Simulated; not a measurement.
# How long does CCSD(T) take for Ge2S4?

Ge2S4 has 6 atoms, and is taken here as neutral and with spin multiplicity 1. A run at the CCSD(T)/def2-SVP level (136 basis functions) needed 14 s, on 4 threads of an Arm Neoverse V2, building on an earlier run. Every run below took under a minute.

Neighbour distances: Ge–S 2.34 to 2.52 Å, S–S 2.14 Å. Single points, computed with an electronic-structure code. Settings: no search from other starts; started from an earlier run. Each one ran with 4 threads of an Arm Neoverse V2.

| Method | Basis | Energy (hartree) | Correlation energy (hartree) | HOMO–LUMO gap (eV) | Dipole (D) | Wall time | Notes |
| --- | --- | --- | --- | --- | --- | --- | --- |
| BLYP-D4 | def2-TZVP (244 functions) | −5747.12581 | – | 2.58 | – | 2.9 s |  |
| PBE-D4 | def2-TZVP (244 functions) | −5745.69602 | – | 2.59 | 0.01 | 3.7 s | also forces |
| r²SCAN-D4 | def2-TZVP (244 functions) | −5746.84244 | – | 2.89 | – | 7.5 s |  |
| BHLYP-D4 | def2-TZVP (244 functions) | −5746.91862 | – | 6.34 | – | 8.0 s |  |
| PBE0-D4 | def2-TZVP (244 functions) | −5745.90199 | – | 4.51 | – | 8.0 s |  |
| B2PLYP | def2-TZVP (244 functions) | −5745.71674 | – | – | – | 10 s | 38 frozen orbitals |
| MP2 | def2-TZVP (244 functions) | −5742.15007 | −1.15156 | – | – | 6.0 s | 38 frozen orbitals |
| CCSD(T) | def2-SVP (136 functions) | −5740.91251 | −1.00495 | – | – | 14 s | 38 frozen orbitals |

No ratio to PBE-D4/def2-TZVP is drawn for the higher levels, since the runs differ in settings.

The CCSD(T)/def2-SVP run was launched with `dft run in.yaml --threads 4 --pin off --events-out ev --progress --plain --max-ram 4787MiB`.

Each time is the wall time of a single run on a shared host, where other jobs can slow it. The program was a development build of December 2026, and later builds may differ in speed. Results belong to these settings; their convergence is not shown here.
